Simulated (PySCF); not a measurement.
# What WP04 and PBE0 cost for C6H11NSi

C6H11NSi (SMILES C#CC1CC[SiH2]N1C) has 19 atoms, and is taken here as neutral and with spin multiplicity 1. An NMR calculation at the PBE0/pcSseg-1 level (198 basis functions) finished in 33 s in PySCF, on 1 thread of an Arm Neoverse V1. Every run below took under a minute.

Neighbour distances include: Si–N 1.72 Å, Si–C 1.90 Å, C–N 1.44 to 1.45 Å, C–C 1.20 to 1.53 Å. NMR calculations with field gradients, computed with PySCF 2.14.0 (with in-house routines). Settings: density fitting. Each one ran with 1 thread of an Arm Neoverse V1.

| Method | Basis | Mean C shielding (ppm) | Mean H shielding (ppm) | HOMO–LUMO gap (eV) | Wall time |
| --- | --- | --- | --- | --- | --- |
| PBE0 | pcSseg-1 (198 functions) | 135.7 | 28.98 | 7.07 | 33 s |
| WP04 | 6-311G** (218 functions) | 131.1 | 29.88 | 6.41 | 38 s |

No cost ratio is given, since the runs differ in settings.

Each time is the wall time of a single run on a shared host, where other jobs can slow it. Results belong to these settings; their convergence is not shown here.
